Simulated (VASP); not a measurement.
# ThCd: results and run times by method

The system is a crystal of composition ThCd. A run at the HSE06 level (2 atoms, 6×6×4 k mesh) finished in 69 min in VASP, with 1 MPI rank on an AMD EPYC (Zen 5).

Cell: 2 atoms, space group P4/mmm, edges of 3.395, 3.395 and 4.790 Å, angles of 90°, 27.60 Å³ per atom. Single points with forces and stress, computed with VASP 6.6.1. Settings: no spin polarisation.

| Method | Basis | k mesh | Gap (eV) | Pressure (GPa) | Wall time | Hardware |
| --- | --- | --- | --- | --- | --- | --- |
| PBE | PAW (Cd, Th), 500 eV | 10×10×8 | none | 0.2 | 60 s | 1 MPI rank, Intel Xeon |
| r²SCAN | PAW (Cd, Th), 800 eV | 10×10×8 | none | −0.5 | 6.5 min | 1 MPI rank, AMD EPYC (Zen 5) |
| HSE06 | PAW (Cd, Th), 400 eV | 6×6×4 | none | 0.1 | 69 min | 1 MPI rank, AMD EPYC (Zen 5) |

No ratio to PBE is drawn for r²SCAN or HSE06, since the runs differ in hardware and settings. The times of r²SCAN and HSE06 include a first step with PBE, which took 91 s and 14 s.

Each step of the HSE06 run was launched with `mpirun -np 1 vasp_std > vasp.out`.

Each time is the wall time of a single run on a shared host, where other jobs can slow it. The results hold for the settings shown, and need not be converged.
